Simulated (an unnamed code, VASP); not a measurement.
# Rb3OCl: PBEsol and r²SCAN

The system is a crystal of composition Rb3OCl. A relaxation of cell and atoms at the r²SCAN+rVV10 level (10 atoms, 6×6×4 k mesh) finished in 94 s in the unnamed code, on 4 threads of an Arm Neoverse V1.

Starting cell: 10 atoms, space group P6_3/mmc, edges of 7.195, 7.195 and 6.832 Å, angles of 90°, 90° and 120°, 30.63 Å³ per atom. Relaxation of cell and atoms, run with the unnamed code. Further output: fields on a grid. Settings: plane waves to 500 eV with PAW; a 6×6×4 k mesh; no spin polarisation. r²SCAN+rVV10 took 94 s on 4 threads of an Arm Neoverse V1. Result: relaxed volume 29.70 Å³/atom, gap 1.60 eV.

The cell is the same as at the start above. Single point with forces and stress, run with VASP 6.6.1. Settings: plane waves to 600 eV with PAW (Cl, O, Rb_sv); a 6×6×4 k mesh; no spin polarisation; PBEsol. Result: gap 1.24 eV, pressure 0.1 GPa, largest force 0.034 eV/Å.

The r²SCAN+rVV10 run was launched with `dft run input.yaml --threads 4 --pin off --max-ram 4608MiB --backend cpu --events-out ev --progress --plain --runs-dir out`.

Each time is the wall time of a single run on a shared host, where other jobs can slow it. The unnamed code was a development build of December 2026, and later builds may differ in speed. Gaps are read on the k mesh, which can miss the band edges. The results hold for the settings shown, and need not be converged.
